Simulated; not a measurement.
# How long does r²SCAN take for Pr2Zr2O7?

The system is a periodic cell of composition Pr2Zr2O7. A run at the r²SCAN level (22 atoms, 4×4×4 k mesh) finished in 6.6 min, on 8 threads of an Arm Neoverse V2.

Cell: 22 atoms, edges of 7.604 Å, angles of 60°, 14.13 Å³ per atom. Single points with forces, stress, populations and field gradients, computed with an electronic-structure code. Settings: a 4×4×4 k mesh; spin-polarised. Hardware for each run: 8 threads of an Arm Neoverse V2.

| Method | Basis | Gap (eV) | Pressure (GPa) | Net moment (μB) | Wall time | Notes |
| --- | --- | --- | --- | --- | --- | --- |
| LDA+U | PAW (an earlier set), 420 eV | 3.55 | −7.8 | 8.00 | 2.0 min | U = 6 eV on Pr; also fields on a grid |
| r²SCAN | PAW (an earlier set), 500 eV | 1.01 | −2.1 | 8.00 | 6.6 min |  |

No cost ratio is given, since the runs differ in settings.

The r²SCAN run was launched with `dft run input.yaml --threads 8 --pin off --max-ram 20480MiB --backend cpu --events-out ev --progress --plain --runs-dir out`.

Each time is the wall time of a single run on a shared host, where other jobs can slow it. The program was a development build of December 2026, and later builds may differ in speed. With spin, its times can include a search for a lower state. Gaps are read on the k mesh, which can miss the band edges. Some runs may not have reached the lowest state. The results hold for the settings shown, and need not be converged.
